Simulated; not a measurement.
# ZnAlSiH3O at 2 levels of theory: results, times and hardware

ZnAlSiH3O has 7 atoms, and is taken here as neutral and with spin multiplicity 3, which need not be its ground state. A run at the PBE0/def2-TZVPD level (204 basis functions) finished in 53 s, on 1 thread of an Intel Xeon 6975P-C (Granite Rapids). Every run below took under a minute.

Neighbour distances: Zn–Al 2.91 Å, Si–O 1.65 Å, Al–O 1.72 Å, Si–H 1.49 to 1.50 Å. Single point, run with an electronic-structure code. Settings: def2-TZVPD (204 functions); unrestricted. PBE0 took 53 s on 1 thread of an Intel Xeon 6975P-C (Granite Rapids). Result: energy −2387.82426 hartree.

Another geometry was used too. Neighbour distances: Zn–Al 2.66 Å, Si–O 1.63 Å, Al–O 1.70 Å, Si–H 1.46 to 1.47 Å. Single point, computed with an electronic-structure code. Settings: def2-SVP (96 functions); unrestricted; no search from other starts. r²SCAN-D4 took 8.4 s on 1 thread of an Intel Xeon 6975P-C (Granite Rapids). Result: energy −2387.73480 hartree.

The PBE0/def2-TZVPD run was launched with `dft run input.yaml --threads 1 --pin off --max-ram 2610MiB --events-out events.jsonl --progress --plain --runs-dir runs`.

Times are wall-clock times, each measured once on a shared host, where other jobs can slow it. The times of the program are those of a development build of December 2026. Unless noted, its times include a search for a lower state from other starts. The results hold for the settings shown, and need not be converged.
